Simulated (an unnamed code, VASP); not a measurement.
# LiRhO2 at 3 levels of theory: results, times and hardware

The system is a crystal of composition LiRhO2. A run at the HSE06 level (4 atoms, 6×6×6 k mesh) needed 1.8 min in the unnamed code, on 4 threads of an Arm Neoverse N1.

Cell: 4 atoms, space group R-3m, edges of 4.961 Å, angles of 35.7°, 9.28 Å³ per atom. Single points with forces, stress, bands on a path and fields on a grid, computed with the unnamed code. Settings: no spin polarisation. Hardware for each run: 4 threads of an Arm Neoverse N1.
- PBE (plane waves to 420 eV with PAW; 10×10×10 mesh): 3.4 s; gap 1.46 eV, pressure 6.5 GPa, largest force 0.120 eV/Å
- r²SCAN (plane waves to 500 eV with PAW; 10×10×10 mesh): 9.4 s; gap 1.89 eV, pressure 1.3 GPa, largest force 0.000 eV/Å
- HSE06 (plane waves to 420 eV with PAW; 6×6×6 mesh): 1.8 min; gap 3.54 eV, pressure −2.5 GPa, largest force 0.378 eV/Å

No ratio to PBE is drawn for r²SCAN or HSE06, since the runs differ in settings.

Starting cell: 4 atoms, space group R-3m, edges of 5.076 Å, angles of 34.6°, 9.41 Å³ per atom. Relaxation of cell and atoms, run with VASP 6.6.1. Settings: plane waves to 830 eV with PAW (Li_sv, O, Rh_pv); a 7×7×7 k mesh; no spin polarisation. r²SCAN result: relaxed volume 9.39 Å³/atom, gap 1.88 eV.

The HSE06 run was launched with `dft run input.yaml --threads 4 --pin off --max-ram 3686MiB --backend cpu --events-out ev --progress --plain --runs-dir out`.

Times are wall-clock times, each measured once on a host shared with other jobs, which makes it rough. The times of the unnamed code are those of a development build of December 2026. Gaps are read on the k mesh, which can miss the band edges. The results hold for the settings shown, and need not be converged.
